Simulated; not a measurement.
# How long does r²SCAN take for In4BiSb3?

The system is a crystal of composition In4BiSb3. A run at the r²SCAN level (8 atoms, 6×4×4 k mesh) took 65 s, on 2 threads of an Arm Neoverse V2.

Cell: 8 atoms, space group Amm2, edges of 4.674, 8.088 and 8.088 Å, angles of 70.6°, 90° and 90°, 36.05 Å³ per atom. Single points with forces, stress and bands on a path, run with an electronic-structure code. Settings: a 6×4×4 k mesh; no spin polarisation. Hardware for each run: 2 threads of an Arm Neoverse V2.

| Method | Basis | Gap (eV) | Pressure (GPa) | Largest force (eV/Å) | Wall time |
| --- | --- | --- | --- | --- | --- |
| PBE | PAW, 420 eV | none | 1.4 | 0.022 | 33 s |
| r²SCAN | PAW, 500 eV | none | 0.0 | 0.002 | 65 s |

No cost ratio is given, since the runs differ in settings.

The r²SCAN run was launched with `dft run input.yaml --threads 2 --pin off --max-ram 3686MiB --backend cpu --events-out ev --progress --plain --runs-dir out`.

Each time is the wall time of a single run on a shared host, where other jobs can slow it. The times of the program are those of a development build of December 2026. The results hold for the settings shown, and need not be converged.
